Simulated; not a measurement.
# Cu16Al16S32 at 2 levels of theory: results, times and hardware

The system is a supercell of composition Cu16Al16S32. A run at the r²SCAN level (64 atoms, 1×1×1 shifted k mesh) took 6.2 s, on one NVIDIA GB300 GPU and 8 threads of an Arm Neoverse V2.

Cell: 64 atoms, edges of 10.509, 10.509 and 10.460 Å, angles of 90°, 18.05 Å³ per atom. Single point with forces, populations and analysis of states, run with an electronic-structure code. Settings: plane waves to 500 eV with PAW; a 1×1×1 shifted k mesh; no spin polarisation; symmetry off. r²SCAN took 6.2 s on one NVIDIA GB300 GPU and 8 threads of an Arm Neoverse V2. Result: gap 1.74 eV, largest force 0.333 eV/Å.

Starting cell: 64 atoms, edges of 10.509, 10.509 and 10.460 Å, angles of 90°, 18.05 Å³ per atom. Its atoms' positions may differ from those above. Relaxation of the atoms, run with an electronic-structure code. Further output: populations. Settings: plane waves to 420 eV with PAW; a 1×1×1 shifted k mesh; no spin polarisation; symmetry off. PBEsol took 8.5 s on one NVIDIA GB300 GPU and 8 threads of an Arm Neoverse V2. Result: gap 1.77 eV.

The r²SCAN run was launched with `dft run in.yaml --threads 8 --pin off --max-ram 118750MiB --runs-dir r --events-out ev --progress --plain --backend cuda --devices 0,`.

Times are wall-clock times, each measured once on a shared host, where other jobs can slow it. Other jobs may have used the GPU too. The times of the program are those of a development build of December 2026. Gaps lie between the cell's highest filled and lowest empty level on the k mesh. The results hold for the settings shown, and need not be converged.
